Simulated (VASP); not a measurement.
# Sr2IrO6 at 2 levels of theory: results, times and hardware

The system is a crystal of composition Sr2IrO6. A relaxation of cell and atoms at the r²SCAN level (9 atoms, 5×5×5 k mesh) took 78 min in VASP, with 1 MPI rank on an AMD EPYC (Zen 5).

Starting cell: 9 atoms, space group Fm-3m, edges of 5.638 Å, angles of 60°, 14.08 Å³ per atom. Relaxations of cell and atoms, run with VASP 6.6.1. Further output: populations. Settings: spin-polarised.

| Method | Basis | k mesh | Relaxed volume (Å³/atom) | Gap (eV) | Wall time | Hardware |
| --- | --- | --- | --- | --- | --- | --- |
| PBEsol | PAW (Ir, O, Sr_sv), 600 eV | 6×6×6 | 13.07 | none | 27 min | 1 MPI rank, Intel Xeon |
| r²SCAN | PAW (Ir, O, Sr_sv), 660 eV | 5×5×5 | 13.39 | none | 78 min | 1 MPI rank, AMD EPYC (Zen 5) |

No ratio is drawn from the two times, since the runs differ in hardware and settings. The time of r²SCAN includes a first relaxation with PBE, which took 14 min.

Each step of the r²SCAN run was launched with `mpirun -np 1 vasp_std > vasp.out`.

Times are wall-clock times, each measured once on a shared host, where other jobs can slow it. The results hold for the settings shown, and need not be converged.
